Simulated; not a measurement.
Be2N2H4Cl2 at 3 levels of theory: results, times and hardware

Be2N2H4Cl2 has 10 atoms, and is taken here as neutral and with spin multiplicity 3, which need not be its ground state. A run at the PBE0-D4/def2-TZVP level (198 basis functions) needed 37 s, on 4 threads of an Intel Xeon at 2.5 GHz. Every run below took under a minute.

Neighbour distances: Be–Cl 1.87 Å, Be–N 1.71 Å, Be–Be 2.28 Å, N–H 1.03 Å. Single points, computed with an electronic-structure code. Settings: def2-TZVP (198 functions); unrestricted; no search from other starts. Each one ran with 4 threads of an Intel Xeon at 2.5 GHz.

Method     Energy (hartree)  Wall time  Notes
PBE-D4     −1061.40846       22 s       started from an earlier run
r²SCAN-D4  −1061.82838       45 s       started from an earlier run
PBE0-D4    −1061.47642       37 s

No ratio to PBE-D4 is drawn for r²SCAN-D4 or PBE0-D4, because of different settings or a start from an earlier run.

The PBE0-D4 run was launched with:
    dft run in.yaml --threads 4 --pin off --events-out ev --progress --plain --max-ram 3916MiB

Each time is the wall time of a single run on a host shared with other jobs, which makes it rough. The times of the program are those of a development build of December 2026. Results belong to these settings; their convergence is not shown here.
